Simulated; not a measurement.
# How long does CCSD(T) take for Al3F4?

Al3F4 has 7 atoms, and is taken here with a charge of −1 and with spin multiplicity 1. A run at the CCSD(T)/def2-SVPD level (164 basis functions) needed 61 s, on 4 threads of an Arm Neoverse N1, building on an earlier run. Every run below took under five minutes.

Neighbour distances: Al–F 1.83 to 1.99 Å. Single points, computed with an electronic-structure code. Settings: no search from other starts; started from an earlier run. Hardware for each run: 4 threads of an Arm Neoverse N1.

| Method | Basis | Energy (hartree) | Correlation energy (hartree) | HOMO–LUMO gap (eV) | Wall time | Notes |
| --- | --- | --- | --- | --- | --- | --- |
| PBE-D4 | def2-TZVPD (289 functions) | −1126.47677 | – | 2.01 | 7.0 s | also forces |
| revPBE-D4 | def2-TZVPD (289 functions) | −1126.95920 | – | 2.01 | 6.5 s |  |
| r²SCAN-D4 | def2-TZVPD (289 functions) | −1127.00471 | – | 2.19 | 14 s |  |
| PBE0-D4 | def2-TZVPD (289 functions) | −1126.52907 | – | 3.49 | 11 s |  |
| r²SCANh-D4 | def2-TZVPD (289 functions) | −1126.97577 | – | 2.76 | 18 s |  |
| ωB97M-V | def2-TZVPD (289 functions) | −1127.13487 | – | 6.86 | 30 s |  |
| MP2 | def2-TZVPD (289 functions) | −1125.29932 | −1.22909 | – | 14 s | 19 frozen orbitals |
| CCSD(T) | def2-SVPD (164 functions) | −1124.38870 | −1.03425 | – | 61 s | 19 frozen orbitals |

No ratio to PBE-D4/def2-TZVPD is drawn for the higher levels, since the runs differ in settings.

The CCSD(T)/def2-SVPD run was launched with `dft run in.yaml --threads 4 --pin off --events-out ev --progress --plain --max-ram 4787MiB`.

Each time is the wall time of a single run on a shared host, where other jobs can slow it. The program was a development build of December 2026, and later builds may differ in speed. The results hold for the settings shown, and need not be converged.
